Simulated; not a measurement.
# What r²SCAN and CCSD(T) cost for C3H6BO

C3H6BO (SMILES B1CCC=[O+]1) has 11 atoms, and is taken here with a charge of +1 and with spin multiplicity 1. A run at the CCSD(T)/def2-SVP level (100 basis functions) finished in 18 s, on 2 threads of an Intel Xeon at 2.5 GHz (Skylake/Cascade Lake).

Neighbour distances include: C–O 1.26 Å, B–O 1.48 Å, C–C 1.46 to 1.53 Å, B–C 1.55 Å. Single points, computed with an electronic-structure code. Each one ran with 2 threads of an Intel Xeon at 2.5 GHz (Skylake/Cascade Lake).
- PBE0 (def2-TZVPD, 242 functions; also forces): 14 s; energy −217.55567 hartree, HOMO–LUMO gap 6.62 eV
- MP2 (def2-TZVPP, 239 functions; 5 frozen orbitals): 16 s; energy −217.28399 hartree, correlation energy −0.78777 hartree
- CCSD(T) (def2-SVP, 100 functions; 5 frozen orbitals): 18 s; energy −216.95847 hartree, correlation energy −0.71081 hartree

No ratio to PBE0/def2-TZVPD is drawn for MP2/def2-TZVPP or CCSD(T)/def2-SVP, since the runs differ in settings.

Another geometry was used too. Neighbour distances include: C–O 1.26 Å, B–O 1.43 Å, C–C 1.45 to 1.53 Å, B–C 1.56 Å. Single point, computed with an electronic-structure code. Settings: def2-SVP (100 functions); no search from other starts. r²SCAN-D4 took 3.9 s on 2 threads of an Intel Xeon at 2.5 GHz (Skylake/Cascade Lake). Result: energy −217.43955 hartree.

The CCSD(T)/def2-SVP run was launched with `dft run input.yaml --threads 2 --pin off --max-ram 4350MiB --events-out events.jsonl --progress --plain --runs-dir runs`.

Times are wall-clock times, each measured once on a host shared with other jobs, which makes it rough. The program was a development build of December 2026, and later builds may differ in speed. Unless noted, its times include a search for a lower state from other starts. Results belong to these settings; their convergence is not shown here.
